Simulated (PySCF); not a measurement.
# Timings for Al4P4NH10: BP86 and PBE0

Al4P4NH10 (SMILES [NH3+][Al-]12[PH+]3[AlH-]4[PH+]5[AlH-]3[PH+]1[AlH-]5[PH+]42) has 19 atoms, and is taken here with a charge of +1 and with spin multiplicity 1. An NMR calculation at the PBE0/pcSseg-1 level (259 basis functions) needed 71 s in PySCF, on 1 thread of an Intel Xeon 6975P-C (Granite Rapids).

Neighbour distances include: Al–P 2.36 to 2.45 Å, Al–N 2.01 Å, P–H 1.38 Å, Al–H 1.51 Å. NMR calculations with field gradients, run with PySCF 2.14.0 (with in-house routines). Settings: density fitting. Each run used 1 thread of an Intel Xeon 6975P-C (Granite Rapids).
- BP86 (STO-3G, 87 functions): 24 s; mean H shielding 30.71 ppm, HOMO–LUMO gap 5.07 eV
- PBE0 (pcSseg-1, 259 functions): 71 s; mean H shielding 27.59 ppm, HOMO–LUMO gap 4.58 eV

No ratio is drawn from the two times, since the runs differ in settings.

Times are wall-clock times, each measured once on a host shared with other jobs, which makes it rough. Results belong to these settings; their convergence is not shown here.
